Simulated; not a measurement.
# How long does r²SCAN take for KGeSiH3?

KGeSiH3 (SMILES [K][SiH2][GeH]) has 6 atoms, and is taken here as neutral and with spin multiplicity 1. A run at the r²SCAN-D4/def2-SVP level (89 basis functions) needed 8.5 s, on 2 threads of an Intel Xeon at 2.5 GHz (Skylake/Cascade Lake). Every run below took under ten seconds.

Neighbour distances: Ge–Si 2.41 Å, K–Si 3.12 Å, Ge–H 1.65 Å, Si–H 1.49 to 1.50 Å. Single points, run with an electronic-structure code. Hardware for each run: 2 threads of an Intel Xeon at 2.5 GHz (Skylake/Cascade Lake).

| Method | Basis | Energy (hartree) | Wall time | Notes |
| --- | --- | --- | --- | --- |
| r²SCAN-D4 | def2-SVP (89 functions) | −2967.66179 | 8.5 s | no search from other starts |
| HF | STO-3G (43 functions) | −2932.09538 | 2.8 s |  |

No cost ratio is given, since the runs differ in settings. A busy host probably lengthened the run of HF/STO-3G.

The r²SCAN-D4/def2-SVP run was launched with `dft run input.yaml --threads 2 --pin off --max-ram 4350MiB --events-out events.jsonl --progress --plain --runs-dir runs`.

Times are wall-clock times, each measured once on a host shared with other jobs, which makes it rough. The times of the program are those of a development build of December 2026. Unless noted, its times include a search for a lower state from other starts. Results belong to these settings; their convergence is not shown here.
